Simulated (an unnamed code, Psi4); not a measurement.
# CCSD for BH3Br

BH3Br has 5 atoms, and is taken here as neutral and with spin multiplicity 2.

Neighbour distances: B–Br 2.03 Å, B–H 1.21 Å. Single points, computed with the unnamed code. Settings: STO-3G (26 functions); unrestricted. Each one ran with 1 thread of an Arm Neoverse V2.

| Method | Energy (hartree) | Correlation energy (hartree) | Wall time | Notes |
| --- | --- | --- | --- | --- |
| BLYP | −2572.13845 | – | 9.3 s |  |
| PBE | −2571.79522 | – | 6.3 s |  |
| r²SCAN | −2572.35158 | – | 17 s |  |
| HF | −2570.71176 | – | 0.36 s |  |
| B3LYP | −2572.27772 | – | 7.2 s |  |
| HSE06 | −2572.02024 | – | 9.9 s |  |
| PBE0 | −2572.02224 | – | 7.2 s |  |
| B2PLYP | −2571.89008 | – | 8.1 s | 10 frozen orbitals |
| MP2 | −2570.75791 | −0.04615 | 0.60 s | 10 frozen orbitals |
| CCSD(T) | −2570.77968 | −0.06792 | 0.84 s | 10 frozen orbitals |
| CCSDT | −2570.78002 | −0.06825 | 2.1 s | 10 frozen orbitals |
| CCSDT(Q) | −2570.78001 | −0.06825 | 2.9 s | 10 frozen orbitals |
| full CI | −2570.78001 | – | 83 s | 10 frozen orbitals |

No ratio to PBE is drawn for the higher levels, because of different settings or searches for a lower state. CCSDT(Q) lies 0.33 millihartree below CCSD(T).

Neighbour distances: B–Br 2.03 Å, B–H 1.21 Å. Single points, run with Psi4 1.11. Settings: def2-TZVP (97 functions); unrestricted.

| Method | Energy (hartree) | Correlation energy (hartree) | Dipole (D) | Notes |
| --- | --- | --- | --- | --- |
| M06-L | −2600.65896 | – | 1.29 | also forces |
| PBE0 | −2600.40392 | – | 1.15 | also forces |
| CCSD | −2599.18925 | −0.41648 | – | 10 frozen orbitals |

The T1 diagnostic reaches 0.046, so coupled cluster is less dependable here than usual.

The CCSD/def2-TZVP run was launched with `python run_ase.py`.

Each time is the wall time of a single run on a shared host, where other jobs can slow it. The unnamed code was a development build of December 2026, and later builds may differ in speed. Unless noted, its times include a search for a lower state from other starts. The results hold for the settings shown, and need not be converged.
